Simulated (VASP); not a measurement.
How long does r²SCAN take for Ca7S8?

The system is a supercell of composition Ca7S8. A run at the r²SCAN level (15 atoms, 4×4×4 k mesh) finished in 33 min in VASP, with 1 MPI rank on an AMD EPYC (Zen 5).

Cell: 15 atoms, edges of 8.051 Å, angles of 60°, 24.60 Å³ per atom. Single point with forces, stress and populations, computed with VASP 6.6.1. Settings: plane waves to 400 eV with PAW (Ca_sv, S); a 4×4×4 k mesh; spin-polarised. LDA took 15 min with 1 MPI rank on an Intel Xeon Platinum 8259CL (Cascade Lake). Result: no gap, pressure −3.6 GPa, largest force 0.025 eV/Å.

Another structure of this composition: 15 atoms, edges of 7.990 Å, angles of 60°, 24.05 Å³ per atom. Single point with forces, stress, populations and fields on a grid, run with VASP 6.6.1. Settings: plane waves to 440 eV with PAW (Ca_sv, S); a 4×4×4 k mesh; spin-polarised. r²SCAN took 33 min with 1 MPI rank on an AMD EPYC (Zen 5). Result: no gap, pressure 0.9 GPa, largest force 0.259 eV/Å, net moment 1.76 μB.

The time of r²SCAN includes a first step with PBE, which took 7.0 min.

Each step of the r²SCAN run was launched with:
    mpirun -np 1 vasp_std > vasp.out

Each time is the wall time of a single run on a host shared with other jobs, which makes it rough. Results belong to these settings; their convergence is not shown here.
